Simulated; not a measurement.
# The cost of calculations on Al2SiF2

The system is a periodic cell of composition Al2SiF2. A run at the r²SCAN level (5 atoms, 10×10×14 k mesh) took 2.0 min, on 1 thread of an Intel Xeon at 2.5 GHz (Skylake/Cascade Lake). Every run below took under five minutes.

Cell: 5 atoms, edges of 8.239, 8.239 and 2.776 Å, angles of 99.9°, 99.9° and 147.7°, 15.87 Å³ per atom. Single points with forces and stress, computed with an electronic-structure code. Settings: no spin polarisation.

| Method | Basis | k mesh | Gap (eV) | Pressure (GPa) | Largest force (eV/Å) | Wall time | Hardware |
| --- | --- | --- | --- | --- | --- | --- | --- |
| PBE | PAW, 420 eV | 6×6×8 | none | 0.2 | 0.048 | 4.4 s | 4 threads, Intel Xeon at 2.5 GHz (Skylake/Cascade Lake) |
| r²SCAN | PAW, 500 eV | 10×10×14 | none | −3.2 | 0.328 | 2.0 min | 1 thread, Intel Xeon at 2.5 GHz (Skylake/Cascade Lake) |

No ratio is drawn from the two times, since the runs differ in hardware and settings.

The r²SCAN run was launched with `dft run input.yaml --threads 1 --pin off --max-ram 2560MiB --backend cpu --events-out ev --progress --plain --runs-dir out`.

Times are wall-clock times, each measured once on a host shared with other jobs, which makes it rough. The times of the program are those of a development build of December 2026. Results belong to these settings; their convergence is not shown here.
